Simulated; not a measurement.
# How long does B2GP-PLYP take for C2Cl2F6Ge?

C2Cl2F6Ge has 11 atoms, and is taken here with a charge of +1 and with spin multiplicity 2. A run at the B2GP-PLYP/def2-TZVP level (370 basis functions) took 11 s, on one NVIDIA H100 GPU and 4 threads of an AMD EPYC 7R13 (Zen 3). Every run below took under a minute.

Neighbour distances: Ge–Cl 2.14 Å, Ge–C 2.00 Å, C–F 1.34 Å. Single points, run with an electronic-structure code. Settings: def2-TZVP (370 functions); unrestricted; no search from other starts. Each run used 4 threads of an Arm Neoverse V2.

| Method | Energy (hartree) | Wall time | Notes |
| --- | --- | --- | --- |
| PBE-D4 | −3671.39372 | 15 s | started from an earlier run |
| PBE0-D4 | −3671.48140 | 39 s |  |

No cost ratio is given, since the runs differ in settings.

Another geometry was used too. Neighbour distances: Ge–Cl 2.12 Å, Ge–C 2.01 Å, C–F 1.33 to 1.34 Å. Single point with forces, run with an electronic-structure code. Settings: def2-TZVP (370 functions); unrestricted. B2GP-PLYP (27 frozen orbitals) took 11 s on one NVIDIA H100 GPU and 4 threads of an AMD EPYC 7R13 (Zen 3). Result: energy −3671.33337 hartree.

The B2GP-PLYP run was launched with `dft run in.yaml --threads 4 --pin off --events-out ev --progress --plain --max-ram 46080MiB --backend cuda --devices 0, --max-vram 37GiB`.

Each time is the wall time of a single run on a shared host, where other jobs can slow it. Other jobs may have used the GPU too. The times of the program are those of a development build of December 2026. Unless noted, its times include a search for a lower state from other starts. The results hold for the settings shown, and need not be converged.
